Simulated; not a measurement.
# ZrZnAl2 at 2 levels of theory: results, times and hardware

The system is a crystal of composition ZrZnAl2. A relaxation of cell and atoms at the r²SCAN level (4 atoms, 12×12×12 k mesh) needed 3.7 min, on 1 thread of an Arm Neoverse N1. Every run below took under five minutes.

Starting cell: 4 atoms, space group P4/mmm, edges of 4.074, 4.074 and 4.023 Å, angles of 90°, 16.69 Å³ per atom. Relaxations of cell and atoms, computed with an electronic-structure code. Settings: a 12×12×12 k mesh; no spin polarisation.
- PBE (plane waves to 420 eV with PAW): 57 s on 1 thread of an AMD EPYC 7R43 (Zen 3); relaxed volume 16.99 Å³/atom, no gap
- r²SCAN (plane waves to 500 eV with PAW): 3.7 min on 1 thread of an Arm Neoverse N1; relaxed volume 16.71 Å³/atom, no gap

No ratio is drawn from the two times, since the runs differ in hardware and settings.

The r²SCAN run was launched with `dft run input.yaml --threads 1 --pin off --max-ram 2560MiB --backend cpu --events-out ev --progress --plain --runs-dir out`.

Each time is the wall time of a single run on a shared host, where other jobs can slow it. The times of the program are those of a development build of December 2026. Results belong to these settings; their convergence is not shown here.
